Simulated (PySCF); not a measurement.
# What PBE0 and B3LYP cost for C8H9ClO2

C8H9ClO2 (SMILES COc1ccc(OC)c(Cl)c1) has 20 atoms, and is taken here as neutral and with spin multiplicity 1. An NMR calculation at the B3LYP/6-31G* level (176 basis functions) took 35 s in PySCF, on 1 thread of an Arm Neoverse V2. Every run below took under a minute.

Neighbour distances: C–Cl 1.72 Å, C–O 1.36 to 1.41 Å, C–C 1.38 to 1.40 Å, C–H 1.08 to 1.09 Å. NMR calculations, computed with PySCF 2.14.0 (with in-house routines). Settings: 6-31G* (176 functions); density fitting. Hardware for each run: 1 thread of an Arm Neoverse V2.

| Method | Mean C shielding (ppm) | Mean H shielding (ppm) | HOMO–LUMO gap (eV) | Wall time |
| --- | --- | --- | --- | --- |
| B3LYP | 87.9 | 27.81 | 5.38 | 35 s |
| PBE0 | 91.4 | 27.66 | 5.76 | 35 s |

Each time is the wall time of a single run on a host shared with other jobs, which makes it rough. Results belong to these settings; their convergence is not shown here.
